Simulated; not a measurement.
What HF and r²SCAN cost for C2H7Al2

C2H7Al2 has 11 atoms, and is taken here with a charge of +1 and with spin multiplicity 1. A run at the r²SCAN-D4/def2-SVP level (99 basis functions) finished in 1.6 s, on 2 threads of an Arm Neoverse V2. Every run below took under ten seconds.

Neighbour distances include: Al–Al 2.67 Å, Al–C 2.09 Å, C–C 1.22 Å, Al–H 1.54 to 1.79 Å. No bond of normal length joins C2H6Al2 and H, which come within 1.16 Å. Single points, computed with an electronic-structure code. Each one ran with 2 threads of an Arm Neoverse V2.

Method     Basis                    Energy (hartree)  Wall time  Notes
r²SCAN-D4  def2-SVP (99 functions)  −564.57810        1.6 s      no search from other starts
HF         STO-3G (35 functions)    −556.56071        0.12 s

No cost ratio is given, since the runs differ in settings.

The r²SCAN-D4/def2-SVP run was launched with:
    dft run input.yaml --threads 2 --pin off --max-ram 4350MiB --events-out events.jsonl --progress --plain --runs-dir runs

Each time is the wall time of a single run on a host shared with other jobs, which makes it rough. The program was a development build of December 2026, and later builds may differ in speed. Unless noted, its times include a search for a lower state from other starts. The results hold for the settings shown, and need not be converged.
